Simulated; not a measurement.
# The cost of calculations on Na5NiSO2

The system is a crystal of composition Na5NiSO2. A run at the r²SCAN level (9 atoms, 6×6×4 k mesh) needed 26 min, on 2 threads of an Arm Neoverse N1.

Cell: 9 atoms, space group P4/mmm, edges of 4.582, 4.582 and 8.141 Å, angles of 90°, 18.99 Å³ per atom. Single points with forces, stress and populations, computed with an electronic-structure code. Settings: spin-polarised.
- PBE (plane waves to 420 eV with PAW; 4×4×2 mesh): 22 s on 1 thread of an Arm Neoverse V2; no gap, pressure −0.1 GPa, largest force 0.187 eV/Å, net moment 1.00 μB
- r²SCAN (plane waves to 500 eV with PAW; 6×6×4 mesh; also Bader charges and fields on a grid): 26 min on 2 threads of an Arm Neoverse N1; gap 0.97 eV, pressure −1.6 GPa, largest force 0.340 eV/Å, net moment 1.00 μB

No cost ratio is given, since the runs differ in hardware and settings.

The r²SCAN run was launched with `dft run input.yaml --threads 2 --pin off --max-ram 4096MiB --backend cpu --events-out ev --progress --plain --runs-dir out`.

Times are wall-clock times, each measured once on a host shared with other jobs, which makes it rough. The times of the program are those of a development build of December 2026. With spin, its times can include a search for a lower state. Gaps are read on the k mesh, which can miss the band edges. The results hold for the settings shown, and need not be converged.
